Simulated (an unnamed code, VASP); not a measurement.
# The cost of calculations on SnP47

The system is a slab of composition SnP47. A run at the HSE06 level (48 atoms, 1×1×1 k mesh) needed 11 min in the unnamed code, on 7 threads of an Arm Neoverse V2.

Cell: 48 atoms, edges of 13.141, 13.298 and 18.000 Å, angles of 90°. Single point with forces, populations and analysis of states, run with the unnamed code. Settings: plane waves to 420 eV with PAW; a 1×1×1 k mesh; spin-polarised. HSE06 took 11 min on 7 threads of an Arm Neoverse V2. Result: largest force 0.321 eV/Å.

At one k point in this cell, the results of HSE06 may be off.

The cell is the same as above. Single point with forces, stress, populations and fields on a grid, run with VASP 6.6.1. Settings: plane waves to 400 eV with PAW (P, Sn_d); a 1×1×1 k mesh; spin-polarised; PBEsol. Result: largest force 0.044 eV/Å.

Each time is the wall time of a single run on a host shared with other jobs, which makes it rough. The unnamed code was a development build of December 2026, and later builds may differ in speed. With spin, its times can include a search for a lower state. The results hold for the settings shown, and need not be converged.
